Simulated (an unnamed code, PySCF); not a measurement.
# CH9GeNOSi at 3 levels of theory: results, times and hardware

CH9GeNOSi (SMILES C[O][GeH2][NH][SiH3]) has 14 atoms, and is taken here as neutral and with spin multiplicity 1. A TDDFT calculation at the PBE0/def2-SVPD level (197 basis functions) finished in PySCF, on 1 thread of an Intel Xeon Platinum 8259CL (Cascade Lake).

Neighbour distances include: Ge–O 1.75 Å, Ge–N 1.82 Å, Si–N 1.73 Å, C–O 1.41 Å. Single points, run with the unnamed code. Hardware for each run: 4 threads of an Arm Neoverse V2.
- r²SCAN-D4 (def2-SVP, 137 functions; no search from other starts): 1.5 s; energy −2539.40577 hartree
- HF (STO-3G, 51 functions): 0.20 s; energy −2507.64072 hartree

No cost ratio is given, since the runs differ in settings.

Another geometry was used too. Neighbour distances include: Ge–O 1.74 Å, Ge–N 1.82 Å, Si–N 1.74 Å, C–O 1.41 Å. TDDFT calculation with polarisability and fields on a grid, run with PySCF 2.14.0 (with in-house routines). Settings: def2-SVPD (197 functions); density fitting; PBE0 (6 singlets and 2 triplets) on 1 thread of an Intel Xeon Platinum 8259CL (Cascade Lake). Result: lowest singlet excitation 6.14 eV, HOMO–LUMO gap 7.53 eV.

The r²SCAN-D4/def2-SVP run was launched with `dft run input.yaml --threads 4 --pin off --max-ram 7830MiB --events-out events.jsonl --progress --plain --runs-dir runs`.

Times are wall-clock times, each measured once on a shared host, where other jobs can slow it. The unnamed code was a development build of December 2026, and later builds may differ in speed. Unless noted, its times include a search for a lower state from other starts. Results belong to these settings; their convergence is not shown here.
